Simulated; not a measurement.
# What HF and r²SCAN cost for C2H5BrLiSi

C2H5BrLiSi (SMILES [Li]1[CH2][CH][SiH2][Br]->1) has 10 atoms, and is taken here as neutral and with spin multiplicity 2. A run at the r²SCAN-D4/def2-SVP level (112 basis functions) took 7.2 s, on 2 threads of an Intel Xeon at 2.5 GHz (Skylake/Cascade Lake). Every run below took under ten seconds.

Neighbour distances include: Si–Br 2.46 Å, Li–Br 2.47 Å, Si–C 1.81 Å, C–C 1.41 Å. Single points, computed with an electronic-structure code. Settings: unrestricted. Each run used 2 threads of an Intel Xeon at 2.5 GHz (Skylake/Cascade Lake).

| Method | Basis | Energy (hartree) | Wall time | Notes |
| --- | --- | --- | --- | --- |
| r²SCAN-D4 | def2-SVP (112 functions) | −2949.85148 | 7.2 s | no search from other starts |
| HF | STO-3G (47 functions) | −2915.34285 | 2.5 s |  |

No ratio is drawn from the two times, since the runs differ in settings.

The r²SCAN-D4/def2-SVP run was launched with `dft run input.yaml --threads 2 --pin off --max-ram 4350MiB --events-out events.jsonl --progress --plain --runs-dir runs`.

Each time is the wall time of a single run on a shared host, where other jobs can slow it. The times of the program are those of a development build of December 2026. Unless noted, its times include a search for a lower state from other starts. The results hold for the settings shown, and need not be converged.
